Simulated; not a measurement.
# Ge3 at 7 levels of theory: results, times and hardware

Ge3 has 3 atoms, and is taken here with a charge of +1 and with spin multiplicity 2. A run at the CCSD(T)/def2-TZVPP level (144 basis functions) took 3.8 min, on 2 threads of an Intel Xeon Platinum 8488C (Sapphire Rapids), building on an earlier run. Every run below took under five minutes.

Neighbour distances: Ge–Ge 2.32 Å. Single points, computed with an electronic-structure code. Settings: unrestricted; no search from other starts; started from an earlier run. Hardware for each run: 2 threads of an Intel Xeon Platinum 8488C (Sapphire Rapids).

| Method | Basis | Energy (hartree) | Correlation energy (hartree) | Wall time | Notes |
| --- | --- | --- | --- | --- | --- |
| PBE-D4 | def2-TZVP (144 functions) | −6229.77531 | – | 5.5 s |  |
| r²SCAN-D4 | def2-TZVP (144 functions) | −6230.66342 | – | 21 s |  |
| HF | def2-TZVP (144 functions) | −6225.80578 | – | 25 s |  |
| B3LYP-D4 | def2-TZVP (144 functions) | −6230.84235 | – | 12 s |  |
| HSE06-D4 | def2-TZVP (144 functions) | −6229.91524 | – | 13 s |  |
| PBE0-D4 | def2-TZVP (144 functions) | −6229.91195 | – | 15 s |  |
| CCSD(T) | def2-TZVPP (144 functions) | −6226.48509 | −0.67932 | 3.8 min | 27 frozen orbitals |

No ratio to PBE-D4/def2-TZVP is drawn for the higher levels, because of different settings or a start from an earlier run. ⟨S²⟩ of the unrestricted determinant reaches 1.52, against 0.75 for a pure spin state. The T1 diagnostic reaches 0.077, so coupled cluster is less dependable here than usual.

The CCSD(T)/def2-TZVPP run was launched with `dft run in.yaml --threads 2 --pin off --events-out ev --progress --plain --max-ram 4352MiB`.

Each time is the wall time of a single run on a shared host, where other jobs can slow it. The program was a development build of December 2026, and later builds may differ in speed. The results hold for the settings shown, and need not be converged.
